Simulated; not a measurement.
# What PBEsol and HSE06 cost for In3Al5As8

The system is a periodic cell of composition In3Al5As8. A run at the HSE06 level (64 atoms, 1×1×1 shifted k mesh) needed 55 s, on one NVIDIA H100 GPU and 4 threads of an AMD EPYC 7R13 (Zen 3). Every run below took under a minute.

Cell: 64 atoms, edges of 11.649 Å, angles of 90°, 24.70 Å³ per atom. Single point with forces, populations and analysis of states, run with an electronic-structure code. Settings: plane waves to 420 eV with PAW; a 1×1×1 shifted k mesh; no spin polarisation; symmetry off. HSE06 took 55 s on one NVIDIA H100 GPU and 4 threads of an AMD EPYC 7R13 (Zen 3). Result: gap 2.52 eV, largest force 0.034 eV/Å.

Starting cell: 64 atoms, space group P1, edges of 11.662 Å, angles of 90°, 24.78 Å³ per atom. Relaxation of the atoms and part of the cell, computed with an electronic-structure code. Further output: populations. Settings: plane waves to 420 eV with PAW; a 1×1×1 shifted k mesh; no spin polarisation; symmetry off. PBEsol took 16 s on one NVIDIA H100 GPU and 4 threads of an AMD EPYC 7R13 (Zen 3). Result: relaxed volume 24.70 Å³/atom, gap 1.69 eV.

The HSE06 run was launched with `dft run in.yaml --threads 4 --pin off --max-ram 38950MiB --runs-dir r --events-out ev --progress --plain --backend cuda --devices 0, --max-vram 37GiB`.

Times are wall-clock times, each measured once on a host shared with other jobs, which makes it rough. Other jobs may have used the GPU too. The times of the program are those of a development build of December 2026. Gaps are read on the k mesh, which can miss the band edges. The results hold for the settings shown, and need not be converged.
